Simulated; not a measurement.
# C2H8FInO at 3 levels of theory: results, times and hardware

C2H8FInO (SMILES C[OH+][InH-]([CH3])[F]) has 13 atoms, and is taken here as neutral and with spin multiplicity 1. A run at the CCSD(T)/def2-SVP level (122 basis functions) took 32 s, on 2 threads of an Arm Neoverse V1. Every run below took under a minute.

Neighbour distances include: In–F 2.05 Å, In–O 2.35 Å, In–C 2.14 Å, C–O 1.41 Å. Single points, run with an electronic-structure code. Settings: core potential. Each one ran with 2 threads of an Arm Neoverse V1.
- MP2 (def2-TZVPP, 286 functions; 8 frozen orbitals): 9.3 s; energy −445.20131 hartree, correlation energy −1.16524 hartree
- CCSD(T) (def2-SVP, 122 functions; 8 frozen orbitals): 32 s; energy −444.56713 hartree, correlation energy −0.84549 hartree

No ratio is drawn from the two times, since the runs differ in settings.

Another geometry was used too. Neighbour distances include: In–F 2.01 Å, In–O 2.43 Å, In–C 2.21 Å, C–O 1.42 Å. Single point, run with an electronic-structure code. Settings: def2-SVP (122 functions); no search from other starts; core potential. r²SCAN-D4 took 2.7 s on 2 threads of an Arm Neoverse V1. Result: energy −445.98105 hartree, HOMO–LUMO gap 6.06 eV.

The CCSD(T)/def2-SVP run was launched with `dft run input.yaml --threads 2 --pin off --max-ram 5220MiB --events-out events.jsonl --progress --plain --runs-dir runs`.

Times are wall-clock times, each measured once on a shared host, where other jobs can slow it. The times of the program are those of a development build of December 2026. Unless noted, its times include a search for a lower state from other starts. Results belong to these settings; their convergence is not shown here.
